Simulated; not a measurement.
# The cost of calculations on CH3SiSn

CH3SiSn (SMILES [SiH2+][CH]=[Sn]) has 6 atoms, and is taken here with a charge of +1 and with spin multiplicity 3, which need not be its ground state. A run at the PBE0/def2-TZVPD level (163 basis functions) needed 14 s, on 2 threads of an Arm Neoverse V2. Every run below took under a minute.

Neighbour distances: Sn–C 2.05 Å, Si–C 1.73 Å, Si–H 1.47 to 1.48 Å, C–H 1.09 Å. Single point, run with an electronic-structure code. Settings: def2-TZVPD (163 functions); unrestricted; core potential. PBE0 took 14 s on 2 threads of an Arm Neoverse V2. Result: energy −543.15961 hartree.

Another geometry was used too. Neighbour distances: Sn–C 2.13 Å, Si–C 1.82 Å, Si–H 1.46 Å, C–H 1.11 Å. Single point, computed with an electronic-structure code. Settings: def2-SVP (73 functions); unrestricted; no search from other starts; core potential. r²SCAN-D4 took 1.8 s on 2 threads of an Arm Neoverse V2. Result: energy −543.21825 hartree.

The PBE0/def2-TZVPD run was launched with `dft run input.yaml --threads 2 --pin off --max-ram 4350MiB --events-out events.jsonl --progress --plain --runs-dir runs`.

Each time is the wall time of a single run on a host shared with other jobs, which makes it rough. The program was a development build of December 2026, and later builds may differ in speed. Unless noted, its times include a search for a lower state from other starts. Results belong to these settings; their convergence is not shown here.
